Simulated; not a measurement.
# Timings for CuAlGeH3F: r²SCAN and PBE0

CuAlGeH3F (SMILES [F][Al+][Cu-][GeH3]) has 7 atoms, and is taken here as neutral and with spin multiplicity 3, which need not be its ground state. A run at the PBE0/def2-TZVPD level (212 basis functions) took 78 s, on 2 threads of an Intel Xeon Platinum 8488C (Sapphire Rapids). Every run below took under five minutes.

Neighbour distances: Cu–Ge 2.36 Å, Cu–Al 2.35 Å, Al–F 1.66 Å, Ge–H 1.56 Å. Single point, computed with an electronic-structure code. Settings: def2-TZVPD (212 functions); unrestricted. PBE0 took 78 s on 2 threads of an Intel Xeon Platinum 8488C (Sapphire Rapids). Result: energy −4060.91856 hartree.

Another geometry was used too. Neighbour distances: Cu–Ge 2.39 Å, Cu–Al 2.34 Å, Al–F 1.65 Å, Ge–H 1.50 to 1.51 Å. Single point, run with an electronic-structure code. Settings: def2-SVP (110 functions); unrestricted; no search from other starts. r²SCAN-D4 took 18 s on 2 threads of an Intel Xeon Platinum 8488C (Sapphire Rapids). Result: energy −4060.81653 hartree.

The PBE0/def2-TZVPD run was launched with `dft run input.yaml --threads 2 --pin off --max-ram 4350MiB --events-out events.jsonl --progress --plain --runs-dir runs`.

Times are wall-clock times, each measured once on a shared host, where other jobs can slow it. The times of the program are those of a development build of December 2026. Unless noted, its times include a search for a lower state from other starts. The results hold for the settings shown, and need not be converged.
